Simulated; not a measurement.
The cost of calculations on C2H3OSi

C2H3OSi has 7 atoms, and is taken here with a charge of −1 and with spin multiplicity 1. A run at the CCSD(T)/def2-TZVPPD level (213 basis functions) needed 1.7 min, on 2 threads of an Intel Xeon Platinum 8259CL (Cascade Lake). Every run below took under five minutes.

Neighbour distances include: Si–O 1.84 Å, C–O 1.26 Å, C–C 1.21 Å, Si–H 1.54 Å. Single points, run with an electronic-structure code. Settings: def2-TZVPPD (213 functions). Each run used 2 threads of an Intel Xeon Platinum 8259CL (Cascade Lake).

Method     Energy (hartree)  Correlation energy (hartree)  HOMO–LUMO gap (eV)  Wall time  Notes
PBE-D4     −442.43790        –                             –                   5.0 s
r²SCAN-D4  −442.64740        –                             –                   8.0 s
B3LYP-D4   −442.79813        –                             –                   7.0 s
PBE0-D4    −442.46239        –                             4.42                7.0 s
ωB97M-V    −442.68715        –                             –                   22 s
CCSD(T)    −442.01282        −0.72906                      –                   1.7 min    8 frozen orbitals

No ratio to PBE-D4 is drawn for the higher levels, because of possibly different loads on the hosts.

The CCSD(T) run was launched with:
    dft run in.yaml --threads 2 --pin off --events-out ev --progress --plain --max-ram 4352MiB

Each time is the wall time of a single run on a host shared with other jobs, which makes it rough. The times of the program are those of a development build of December 2026. Unless noted, its times include a search for a lower state from other starts. The results hold for the settings shown, and need not be converged.
